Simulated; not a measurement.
CH6BLiOSi: results and run times by method

CH6BLiOSi (SMILES [Li][O]B[SiH2]C) has 11 atoms, and is taken here as neutral and with spin multiplicity 1. A run at the r²SCAN-D4/def2-SVP level (99 basis functions) finished in 2.1 s, on 2 threads of an Intel Xeon at 2.7 GHz. Every run below took under ten seconds.

Neighbour distances include: Si–C 1.92 Å, B–Si 1.98 Å, B–O 1.32 Å, Li–O 1.57 Å. Single points, run with an electronic-structure code. Hardware for each run: 2 threads of an Intel Xeon at 2.7 GHz.

Method     Basis                    Energy (hartree)  Wall time  Notes
r²SCAN-D4  def2-SVP (99 functions)  −438.56278        2.1 s      no search from other starts
HF         STO-3G (35 functions)    −432.16422        0.41 s

No ratio is drawn from the two times, since the runs differ in settings.

The r²SCAN-D4/def2-SVP run was launched with:
    dft run input.yaml --threads 2 --pin off --max-ram 4350MiB --events-out events.jsonl --progress --plain --runs-dir runs

Times are wall-clock times, each measured once on a shared host, where other jobs can slow it. The program was a development build of December 2026, and later builds may differ in speed. Unless noted, its times include a search for a lower state from other starts. Results belong to these settings; their convergence is not shown here.
